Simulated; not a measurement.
# CH3W at 11 levels of theory: results, times and hardware

CH3W has 5 atoms, and is taken here with a charge of +1 and with spin multiplicity 3, which need not be its ground state. A run at the CCSDT(Q)/def2-TZVPP level (129 basis functions) finished in 6.9 min, on one NVIDIA H100 GPU and 2 threads of an AMD EPYC 7R13 (Zen 3). Every run below took under ten minutes.

Neighbour distances: W–C 1.92 Å, W–H 2.00 Å, C–H 1.10 to 1.18 Å. Single points, computed with an electronic-structure code. Settings: def2-TZVPP (129 functions); core potential.

| Method | Energy (hartree) | Correlation energy (hartree) | Wall time | Hardware | Notes |
| --- | --- | --- | --- | --- | --- |
| PBE | −106.55970 | – | 8.0 s | 1 × NVIDIA H100 + 2 threads, AMD EPYC 7R13 (Zen 3) | unrestricted |
| revPBE | −106.64946 | – | 19 s | 1 × NVIDIA H100 + 2 threads, AMD EPYC 7R13 (Zen 3) | unrestricted |
| r²SCAN | −106.59841 | – | 20 s | 1 × NVIDIA H100 + 2 threads, AMD EPYC 7R13 (Zen 3) | unrestricted |
| HF | −105.67030 | – | 26 s | 1 thread, AMD EPYC 7R13 (Zen 3) | unrestricted |
| B3LYP | −106.60868 | – | 9.5 s | 1 × NVIDIA H100 + 2 threads, AMD EPYC 7R13 (Zen 3) | unrestricted |
| PBE0 | −106.52284 | – | 9.5 s | 1 × NVIDIA H100 + 2 threads, AMD EPYC 7R13 (Zen 3) | unrestricted |
| ωB97M-V | −106.45870 | – | 22 s | 1 × NVIDIA H100 + 2 threads, AMD EPYC 7R13 (Zen 3) | unrestricted |
| B2PLYP | −106.34465 | – | 16 s | 1 × NVIDIA H100 + 2 threads, AMD EPYC 7R13 (Zen 3) | 5 frozen orbitals; unrestricted |
| RPA@PBE | −106.16856 | −0.52929 | 29 s | 1 × NVIDIA H100 + 2 threads, AMD EPYC 7R13 (Zen 3) | 5 frozen orbitals; unrestricted |
| CCSD(T) | −105.98309 | −0.34353 | 34 s | 1 × NVIDIA H100 + 2 threads, AMD EPYC 7R13 (Zen 3) | 5 frozen orbitals; restricted open-shell |
| CCSDT(Q) | −105.98686 | −0.34730 | 6.9 min | 1 × NVIDIA H100 + 2 threads, AMD EPYC 7R13 (Zen 3) | 5 frozen orbitals; restricted open-shell |

No ratio to PBE is drawn for the higher levels, because of different settings or searches for a lower state. ⟨S²⟩ of the unrestricted determinant reaches 2.98, against 2.00 for a pure spin state. CCSDT(Q) lies 3.77 millihartree below CCSD(T). The T1 diagnostic reaches 0.052, so coupled cluster is less dependable here than usual.

The CCSDT(Q) run was launched with `dft run in.yaml --threads 2 --pin off --events-out ev --progress --plain --max-ram 24576MiB --backend cuda --devices 0, --max-vram 18GiB`.

Each time is the wall time of a single run on a shared host, where other jobs can slow it. Other jobs may have used the GPU too. The program was a development build of December 2026, and later builds may differ in speed. Unless noted, its times include a search for a lower state from other starts. Results belong to these settings; their convergence is not shown here.
